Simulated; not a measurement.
# Timings for C4H6F2OS: HF and r²SCAN

C4H6F2OS (SMILES COC1SC1C(F)F) has 14 atoms, and is taken here as neutral and with spin multiplicity 1. A run at the r²SCAN-D4/def2-SVP level (146 basis functions) took 1.7 s, on 4 threads of an Arm Neoverse V2.

Neighbour distances include: C–S 1.81 to 1.83 Å, C–F 1.35 Å, C–O 1.36 to 1.42 Å, C–C 1.48 to 1.51 Å. Single points, run with an electronic-structure code. Hardware for each run: 4 threads of an Arm Neoverse V2.

| Method | Basis | Energy (hartree) | Wall time | Notes |
| --- | --- | --- | --- | --- |
| r²SCAN-D4 | def2-SVP (146 functions) | −828.41206 | 1.7 s | no search from other starts |
| HF | STO-3G (50 functions) | −816.17615 | 0.18 s |  |

No cost ratio is given, since the runs differ in settings.

The r²SCAN-D4/def2-SVP run was launched with `dft run input.yaml --threads 4 --pin off --max-ram 7830MiB --events-out events.jsonl --progress --plain --runs-dir runs`.

Times are wall-clock times, each measured once on a shared host, where other jobs can slow it. The program was a development build of December 2026, and later builds may differ in speed. Unless noted, its times include a search for a lower state from other starts. Results belong to these settings; their convergence is not shown here.
